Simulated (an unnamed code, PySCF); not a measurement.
InH2OF3 at 13 levels of theory: results, times and hardware

InH2OF3 (SMILES [OH2+][In-]([F])([F])[F]) has 7 atoms, and is taken here as neutral and with spin multiplicity 1. A run at the CCSD(T)/def2-TZVPP level (202 basis functions) took 72 s in the unnamed code, on 4 threads of an Intel Xeon at 2.6 GHz.

Neighbour distances: In–F 1.93 to 1.94 Å, In–O 2.26 Å, O–H 0.97 Å. Single points, run with the unnamed code. Settings: core potential. Hardware for each run: 4 threads of an Intel Xeon at 2.6 GHz.

Method        Basis                       Energy (hartree)  Correlation energy (hartree)  HOMO–LUMO gap (eV)  Dipole (D)  Wall time  Notes
LDA           def2-TZVPP (202 functions)  −563.61034        –                             5.12                –           0.80 s
BLYP-D4       def2-TZVPP (202 functions)  −566.31266        –                             5.15                –           1.4 s
B97M-V        def2-TZVPP (202 functions)  −566.24812        –                             5.91                –           4.0 s
r²SCAN-D4     def2-TZVPP (202 functions)  −566.29495        –                             5.95                4.22        2.4 s      also forces
CAM-B3LYP-D4  def2-TZVPP (202 functions)  −566.27611        –                             10.65               –           2.0 s
HSE06-D4      def2-TZVPP (202 functions)  −565.99575        –                             7.37                –           1.8 s
PBE0-D4       def2-TZVPP (202 functions)  −566.01268        –                             8.16                –           1.7 s
PBE-QIDH      def2-TZVPP (202 functions)  −565.76672        –                             –                   –           3.2 s      8 frozen orbitals
MP2           def2-QZVPP (370 functions)  −565.44033        −1.57982                      –                   –           9.0 s      8 frozen orbitals
RPA@PBE       def2-TZVPP (202 functions)  −565.65195        −1.89799                      –                   –           3.4 s      8 frozen orbitals
CCSD(T)       def2-TZVPP (202 functions)  −565.16405        −1.32437                      –                   –           72 s       8 frozen orbitals

With matching settings and hardware, PBE-QIDH/def2-TZVPP took about 2.3 times as long as BLYP-D4/def2-TZVPP, RPA@PBE/def2-TZVPP about 2.5 times and CCSD(T)/def2-TZVPP about 53 times. No ratio to BLYP-D4/def2-TZVPP is drawn for r²SCAN-D4/def2-TZVPP or MP2/def2-QZVPP, since the runs differ in settings.

Neighbour distances: In–F 1.93 to 1.94 Å, In–O 2.26 Å, O–H 0.97 Å. Single points, computed with PySCF 2.14.0. Settings: def2-TZVPP (202 functions); density fitting; core potential. Hardware for each run: 2 threads of an AMD EPYC 9R45 (Zen 5).

Method     Energy (hartree)  Correlation energy (hartree)  HOMO–LUMO gap (eV)  Dipole (D)  Notes
PBE-D4     −566.02184        –                             5.22                4.17
r²SCAN-D4  −566.29506        –                             5.95                4.23
B3LYP-D4   −566.45206        –                             7.48                4.22
PBE-QIDH   −565.76662        –                             –                   –           8 frozen orbitals
MP2        −565.13215        −1.29263                      –                   –           8 frozen orbitals
CCSD(T)    −565.16408        −1.32456                      –                   –           8 frozen orbitals

MP2 gives 98 % of the correlation energy of CCSD(T).

The CCSD(T)/def2-TZVPP (unnamed code) run was launched with:
    dft run in.yaml --threads 4 --pin off --events-out ev --progress --plain --max-ram 10444MiB

Each time is the wall time of a single run on a shared host, where other jobs can slow it. The times of the unnamed code are those of a development build of December 2026. Unless noted, its times include a search for a lower state from other starts. Results belong to these settings; their convergence is not shown here.
